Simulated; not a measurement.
# The cost of calculations on CH7NSi

CH7NSi has 10 atoms, and is taken here as neutral and with spin multiplicity 1. A run at the CCSD(T)/def2-TZVPP level (202 basis functions) needed 53 s, on 2 threads of an Arm Neoverse V2.

Neighbour distances include: Si–C 1.78 Å, C–N 1.34 Å, Si–H 1.49 Å, N–H 1.00 Å. No bond of normal length joins CH5NSi and H2, which come within 2.83 Å. Single points, run with an electronic-structure code. Settings: def2-TZVPP (202 functions). Hardware for each run: 2 threads of an Arm Neoverse V2.

| Method | Energy (hartree) | Correlation energy (hartree) | HOMO–LUMO gap (eV) | Wall time | Notes |
| --- | --- | --- | --- | --- | --- |
| PBE-D4 | −386.24605 | – | – | 2.0 s |  |
| r²SCAN-D4 | −386.43264 | – | – | 4.3 s |  |
| B3LYP-D4 | −386.55905 | – | – | 2.4 s |  |
| PBE0-D4 | −386.27780 | – | 4.17 | 2.5 s |  |
| ωB97M-V | −386.42910 | – | – | 8.0 s |  |
| CCSD(T) | −385.86798 | −0.60559 | – | 53 s | 7 frozen orbitals |

On like hardware and at like settings, r²SCAN-D4 took about 2.2 times as long as PBE-D4, ωB97M-V about 4.1 times and CCSD(T) about 27 times.

The CCSD(T) run was launched with `dft run in.yaml --threads 2 --pin off --events-out ev --progress --plain --max-ram 4352MiB`.

Each time is the wall time of a single run on a host shared with other jobs, which makes it rough. The times of the program are those of a development build of December 2026. Unless noted, its times include a search for a lower state from other starts. Results belong to these settings; their convergence is not shown here.
